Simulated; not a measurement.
# What PBE and HSE06 cost for FeSi63C64

The system is a supercell of composition FeSi63C64 with a charge of −1 per cell. A run at the HSE06 level (128 atoms, 1×1×1 shifted k mesh) needed 76 s, on one NVIDIA H100 GPU and 4 threads of an AMD EPYC 7R13 (Zen 3), building on an earlier run. Every run below took under five minutes.

Cell: 128 atoms, edges of 12.388 Å, angles of 60°, 10.50 Å³ per atom. Single points with forces, computed with an electronic-structure code. Settings: spin-polarised; total moment held. Each one ran with one NVIDIA H100 GPU and 4 threads of an AMD EPYC 7R13 (Zen 3).

| Method | Basis | k mesh | Gap (eV) | Largest force (eV/Å) | Net moment (μB) | Wall time | Notes |
| --- | --- | --- | --- | --- | --- | --- | --- |
| PBE | PAW (an earlier set), 420 eV | 2×2×2 shifted | 0.61 | 0.089 | 5.00 | 28 s | started from an earlier run; also populations, field gradients and analysis of states |
| r²SCAN | PAW (an earlier set), 500 eV | 2×2×2 shifted | 1.09 | 0.180 | 5.00 | 14 s |  |
| HSE06 | PAW (an earlier set), 420 eV | 1×1×1 shifted | – | 0.344 | – | 76 s | started from an earlier run; also populations, field gradients and analysis of states |

No ratio to PBE is drawn for r²SCAN or HSE06, since the runs differ in settings. At one k point in this cell, the results of HSE06 may be off.

Times are wall-clock times, each measured once on a host shared with other jobs, which makes it rough. Other jobs may have used the GPU too. The program was a development build of December 2026, and later builds may differ in speed. With spin, its times can include a search for a lower state. Gaps lie between the cell's highest filled and lowest empty level on the k mesh. Some runs may not have reached the lowest state. The results hold for the settings shown, and need not be converged.
